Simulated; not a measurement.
# Timings for CH3GeLi2: r²SCAN, CCSD(T) and more

CH3GeLi2 has 7 atoms, and is taken here with a charge of −1 and with spin multiplicity 1. A run at the CCSD(T)/def2-SVPD level (106 basis functions) took 5.4 s, on 2 threads of an Intel Xeon 6975P-C (Granite Rapids).

Neighbour distances include: Ge–C 1.73 Å, Li–Ge 2.92 Å, Li–C 2.21 Å, C–H 1.10 Å. Single points, computed with an electronic-structure code. Each one ran with 2 threads of an Intel Xeon 6975P-C (Granite Rapids).
- PBE0 (def2-TZVPD, 152 functions; also forces): 1.7 s; energy −2131.58129 hartree, HOMO–LUMO gap 3.73 eV
- MP2 (def2-TZVPPD, 186 functions; 10 frozen orbitals): 1.9 s; energy −2130.37925 hartree, correlation energy −0.54438 hartree
- CCSD(T) (def2-SVPD, 106 functions; 10 frozen orbitals): 5.4 s; energy −2129.99381 hartree, correlation energy −0.47783 hartree

No ratio to PBE0/def2-TZVPD is drawn for MP2/def2-TZVPPD or CCSD(T)/def2-SVPD, since the runs differ in settings.

Another geometry was used too. Neighbour distances include: Ge–C 1.74 Å, Li–Ge 2.64 Å, Li–C 2.14 Å, C–H 1.09 Å. Single point, run with an electronic-structure code. Settings: def2-SVPD (106 functions); no search from other starts. r²SCAN-D4 took 0.90 s on 2 threads of an Intel Xeon 6975P-C (Granite Rapids). Result: energy −2131.56754 hartree.

The CCSD(T)/def2-SVPD run was launched with `dft run input.yaml --threads 2 --pin off --max-ram 4350MiB --events-out events.jsonl --progress --plain --runs-dir runs`.

Times are wall-clock times, each measured once on a shared host, where other jobs can slow it. The times of the program are those of a development build of December 2026. Unless noted, its times include a search for a lower state from other starts. The results hold for the settings shown, and need not be converged.
